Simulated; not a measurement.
# The cost of calculations on C2H4BFN

C2H4BFN (SMILES [BH2-]=C=C=[NH2+].[F-]) has 9 atoms, and is taken here with a charge of −1 and with spin multiplicity 1. A run at the r²SCAN-D4/def2-SVPD level (135 basis functions) needed 5.4 s, on 2 threads of an AMD EPYC (Zen 3). Every run below took under ten seconds.

Neighbour distances include: C–N 1.38 Å, C–C 1.25 Å, B–C 1.44 Å, N–H 1.02 Å. No bond of normal length joins C2H4BN and F, which come within 1.82 Å. Single points, run with an electronic-structure code. Hardware for each run: 2 threads of an AMD EPYC (Zen 3).

| Method | Basis | Energy (hartree) | Wall time | Notes |
| --- | --- | --- | --- | --- |
| r²SCAN-D4 | def2-SVPD (135 functions) | −257.70750 | 5.4 s | no search from other starts |
| HF | STO-3G (29 functions) | −252.97530 | 0.77 s |  |

No cost ratio is given, since the runs differ in settings.

The r²SCAN-D4/def2-SVPD run was launched with `dft run input.yaml --threads 2 --pin off --max-ram 4350MiB --events-out events.jsonl --progress --plain --runs-dir runs`.

Each time is the wall time of a single run on a shared host, where other jobs can slow it. The program was a development build of December 2026, and later builds may differ in speed. Unless noted, its times include a search for a lower state from other starts. The results hold for the settings shown, and need not be converged.
